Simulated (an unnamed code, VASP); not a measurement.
# How long does PBE0 take for Sn3As?

The system is a crystal of composition Sn3As. A run at the PBE0 level (4 atoms, 4×4×4 k mesh) finished in 85 min in VASP, with 1 MPI rank on an Intel Xeon Platinum 8259CL (Cascade Lake).

Cell: 4 atoms, space group Pm-3m, edges of 4.633 Å, angles of 90°, 24.86 Å³ per atom. Single point with fields on a grid, run with VASP 6.6.1. Settings: plane waves to 400 eV with PAW (As, Sn_d); a 4×4×4 k mesh; no spin polarisation. PBE0 took 85 min with 1 MPI rank on an Intel Xeon Platinum 8259CL (Cascade Lake). Result: no gap, pressure −0.2 GPa.

The time of PBE0 includes a first step with PBE, which took 24 s.

Starting cell: 4 atoms, space group Pm-3m, edges of 4.546 Å, angles of 90°, 23.48 Å³ per atom. Relaxation of cell and atoms, computed with the unnamed code. Settings: plane waves to 420 eV with PAW; a 4×4×4 k mesh; no spin polarisation; PBE. Result: relaxed volume 25.57 Å³/atom, no gap.

Each step of the PBE0 run was launched with `mpirun -np 1 vasp_std > vasp.out`.

Times are wall-clock times, each measured once on a shared host, where other jobs can slow it. The results hold for the settings shown, and need not be converged.
